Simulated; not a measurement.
# C2H4Si at 2 levels of theory: results, times and hardware

C2H4Si (SMILES [CH]=C[SiH2-]) has 7 atoms, and is taken here with a charge of −1 and with spin multiplicity 2. A run at the r²SCAN-D4/def2-SVPD level (96 basis functions) finished in 6.9 s, on 2 threads of an AMD EPYC (Zen 3).

Neighbour distances: Si–C 1.93 Å, C–C 1.31 Å, Si–H 1.51 Å, C–H 1.10 Å. Single points, run with an electronic-structure code. Settings: unrestricted. Hardware for each run: 2 threads of an AMD EPYC (Zen 3).

| Method | Basis | Energy (hartree) | Wall time | Notes |
| --- | --- | --- | --- | --- |
| r²SCAN-D4 | def2-SVPD (96 functions) | −367.77080 | 6.9 s | no search from other starts |
| HF | STO-3G (23 functions) | −362.39708 | 1.8 s |  |

No cost ratio is given, since the runs differ in settings. ⟨S²⟩ of the unrestricted determinant reaches 1.10, against 0.75 for a pure spin state.

The r²SCAN-D4/def2-SVPD run was launched with `dft run input.yaml --threads 2 --pin off --max-ram 4350MiB --events-out events.jsonl --progress --plain --runs-dir runs`.

Times are wall-clock times, each measured once on a shared host, where other jobs can slow it. The program was a development build of December 2026, and later builds may differ in speed. Unless noted, its times include a search for a lower state from other starts. Results belong to these settings; their convergence is not shown here.
